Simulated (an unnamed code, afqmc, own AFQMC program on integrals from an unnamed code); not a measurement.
Timings for NbO: PBE, CCSDT(Q) and more

NbO has 2 atoms, and is taken here with a charge of +1 and with spin multiplicity 3, which need not be its ground state. A run at the CCSDT(Q)/def2-TZVPP level (87 basis functions) took 63 s in the unnamed code, on one NVIDIA H100 GPU and 2 threads of an AMD EPYC 7R13 (Zen 3).

Neighbour distances: Nb–O 1.67 Å. Single points, run with the unnamed code. Settings: core potential.

Method          Basis                       Energy (hartree)  Correlation energy (hartree)  Wall time  Hardware                                            Notes
PBE             def2-SVP (45 functions)     −131.77476        –                             8.0 s      1 thread, Arm Neoverse V1                           unrestricted
r²SCAN          def2-SVP (45 functions)     −131.81350        –                             14 s       1 thread, Arm Neoverse V1                           unrestricted
HF              def2-SVP (45 functions)     −130.90765        –                             1.5 s      1 thread, Arm Neoverse V1                           unrestricted
B3LYP           def2-SVP (45 functions)     −131.83977        –                             2.4 s      1 thread, Arm Neoverse V1                           unrestricted
PBE0            def2-SVP (45 functions)     −131.73324        –                             2.5 s      1 thread, Arm Neoverse V1                           unrestricted
ωB97M-V         def2-SVP (45 functions)     −131.71556        –                             19 s       1 thread, Arm Neoverse V1                           unrestricted
B2PLYP          def2-SVP (45 functions)     −131.60419        –                             6.0 s      1 thread, Arm Neoverse V1                           5 frozen orbitals; unrestricted
RPA@PBE         def2-SVP (45 functions)     −131.31186        −0.43597                      11 s       1 thread, Arm Neoverse V1                           5 frozen orbitals; unrestricted
SC-NEVPT2(2,6)  def2-SVP (45 functions)     −131.20487        –                             4.5 s      1 thread, Arm Neoverse V1                           frozen core; restricted open-shell; also forces
CCSD(T)         def2-SVP (45 functions)     −131.20592        −0.29826                      10 s       1 thread, Arm Neoverse V1                           5 frozen orbitals; unrestricted
CCSD(T)         def2-QZVPP (138 functions)  −131.41101        −0.38350                      86 s       1 thread, Arm Neoverse V2                           5 frozen orbitals; unrestricted
CCSDT(Q)        def2-SVP (45 functions)     −131.20904        −0.30138                      39 s       1 thread, Arm Neoverse V1                           5 frozen orbitals; unrestricted
CCSDT(Q)        def2-TZVPP (87 functions)   −131.38770        −0.36517                      63 s       1 × NVIDIA H100 + 2 threads, AMD EPYC 7R13 (Zen 3)  5 frozen orbitals; unrestricted

No ratio to PBE/def2-SVP is drawn for the higher levels, because of different hardware or settings or searches for a lower state. ⟨S²⟩ of the unrestricted determinant reaches 2.15, against 2.00 for a pure spin state. CCSDT(Q)/def2-SVP lies 3.12 millihartree below CCSD(T)/def2-SVP. The T1 diagnostic reaches 0.047, so coupled cluster is less dependable here than usual.

Neighbour distances: Nb–O 1.67 Å. Single points, computed with the unnamed code. Settings: def2-QZVPP (138 functions); unrestricted; core potential. Each run used one NVIDIA H100 GPU and 2 threads of an AMD EPYC 7R13 (Zen 3).

Method   Energy (hartree)  Correlation energy (hartree)  Wall time  Notes
PBE      −131.88852        –                             3.5 s
B97M-V   −131.91878        –                             15 s
PBE0     −131.84815        –                             2.4 s
B2PLYP   −131.74586        –                             4.1 s      5 frozen orbitals
CCSD(T)  −131.41125        −0.38299                      14 s       5 frozen orbitals

No ratio to PBE is drawn for the higher levels, because of searches for a lower state.

Neighbour distances: Nb–O 1.67 Å. Single point, run with afqmc (an in-house AFQMC program). Settings: def2-SVP (45 functions); restricted open-shell; 10 correlated electrons; integrals made beforehand. AFQMC/CISD (phaseless, with the CISD trial state; statistical error 0.99 millihartree) result: energy −131.20427 hartree.

The CCSDT(Q)/def2-TZVPP run was launched with:
    dft run in.yaml --threads 2 --pin off --events-out ev --progress --plain --max-ram 24576MiB --backend cuda --devices 0, --max-vram 18GiB

Each time is the wall time of a single run on a host shared with other jobs, which makes it rough. Other jobs may have used the GPU too. The times of the unnamed code are those of a development build of December 2026. Unless noted, its times include a search for a lower state from other starts. Results belong to these settings; their convergence is not shown here.
